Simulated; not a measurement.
Ge2Cl: results and run times by method

Ge2Cl has 3 atoms, and is taken here with a charge of +1 and with spin multiplicity 1. A run at the CCSDT(Q)/cc-pVTZ level (120 basis functions) took 11 s, on one NVIDIA H100 GPU and 2 threads of an AMD EPYC 7R13 (Zen 3).

Neighbour distances: Ge–Ge 2.43 Å, Ge–Cl 2.40 Å. Single points, computed with an electronic-structure code.

Method    Basis                    Energy (hartree)  Correlation energy (hartree)  Wall time  Hardware                                            Notes
PBE       cc-pVTZ (120 functions)  −4613.22869       –                             23 s       1 thread, AMD EPYC 7R13 (Zen 3)                     unrestricted
B97M-V    cc-pVTZ (120 functions)  −4613.13059       –                             1.9 min    1 thread, AMD EPYC 7R13 (Zen 3)                     unrestricted
r²SCAN    cc-pVTZ (120 functions)  −4613.98094       –                             68 s       1 thread, AMD EPYC 7R13 (Zen 3)                     unrestricted
HF        cc-pVTZ (120 functions)  −4610.09431       –                             19 s       1 thread, AMD EPYC 7R13 (Zen 3)                     unrestricted
B3LYP     cc-pVTZ (120 functions)  −4614.14359       –                             26 s       1 thread, AMD EPYC 7R13 (Zen 3)                     unrestricted
PBE0      cc-pVTZ (120 functions)  −4613.36093       –                             26 s       1 thread, AMD EPYC 7R13 (Zen 3)                     unrestricted
ωB97M-V   cc-pVTZ (120 functions)  −4613.79237       –                             75 s       1 thread, AMD EPYC 7R13 (Zen 3)                     unrestricted
B2PLYP    cc-pVTZ (120 functions)  −4613.08480       –                             34 s       1 thread, AMD EPYC 7R13 (Zen 3)                     33 frozen orbitals; unrestricted
MP2       cc-pVDZ (72 functions)   −4610.20746       −0.27784                      14 s       1 thread, Arm Neoverse V2                           23 frozen orbitals; unrestricted
RPA@PBE   cc-pVTZ (120 functions)  −4610.62918       −0.59542                      31 s       1 thread, AMD EPYC 7R13 (Zen 3)                     33 frozen orbitals; unrestricted
CCSD(T)   cc-pVTZ (120 functions)  −4610.47681       −0.38250                      18 s       1 × NVIDIA H100 + 2 threads, AMD EPYC 7R13 (Zen 3)  33 frozen orbitals; unrestricted
CCSDT(Q)  cc-pVTZ (120 functions)  −4610.48045       −0.39690                      11 s       1 × NVIDIA H100 + 2 threads, AMD EPYC 7R13 (Zen 3)  33 frozen orbitals

No ratio to PBE/cc-pVTZ is drawn for the higher levels, because of different hardware or settings or searches for a lower state. ⟨S²⟩ of the unrestricted determinant reaches 0.86, against 0.00 for a pure spin state. The T1 diagnostic reaches 0.085, so coupled cluster is less dependable here than usual.

The CCSDT(Q)/cc-pVTZ run was launched with:
    dft run in.yaml --threads 2 --pin off --events-out ev --progress --plain --max-ram 24576MiB --backend cuda --devices 0, --max-vram 18GiB

Each time is the wall time of a single run on a host shared with other jobs, which makes it rough. Other jobs may have used the GPU too. The times of the program are those of a development build of December 2026. Unless noted, its times include a search for a lower state from other starts. The results hold for the settings shown, and need not be converged.
